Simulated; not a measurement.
# Ga26AlAs26: results and run times by method

The system is a supercell of composition Ga26AlAs26. A run at the HSE06 level (53 atoms, 1×1×1 shifted k mesh) took 62 s, on one NVIDIA H100 GPU and 2 threads of an AMD EPYC 7R13 (Zen 3). Every run below took under five minutes.

Cell: 53 atoms, edges of 12.017 Å, angles of 60°, 23.15 Å³ per atom. Single points with forces, run with an electronic-structure code. Settings: spin-polarised; total moment held. Hardware for each run: one NVIDIA H100 GPU and 2 threads of an AMD EPYC 7R13 (Zen 3).

| Method | Basis | k mesh | Gap (eV) | Largest force (eV/Å) | Net moment (μB) | Wall time |
| --- | --- | --- | --- | --- | --- | --- |
| PBE | PAW (an earlier set), 420 eV | 2×2×2 shifted | none | 0.379 | 1.00 | 6.5 s |
| r²SCAN | PAW (an earlier set), 500 eV | 1×1×1 shifted | 0.48 | 0.201 | 1.00 | 5.9 s |
| HSE06 | PAW (an earlier set), 420 eV | 1×1×1 shifted | – | 0.167 | – | 62 s |

No ratio to PBE is drawn for r²SCAN or HSE06, since the runs differ in settings. At one k point in this cell, the results of HSE06 may be off.

Each time is the wall time of a single run on a host shared with other jobs, which makes it rough. Other jobs may have used the GPU too. The program was a development build of December 2026, and later builds may differ in speed. With spin, its times can include a search for a lower state. Gaps lie between the cell's highest filled and lowest empty level on the k mesh. The results hold for the settings shown, and need not be converged.
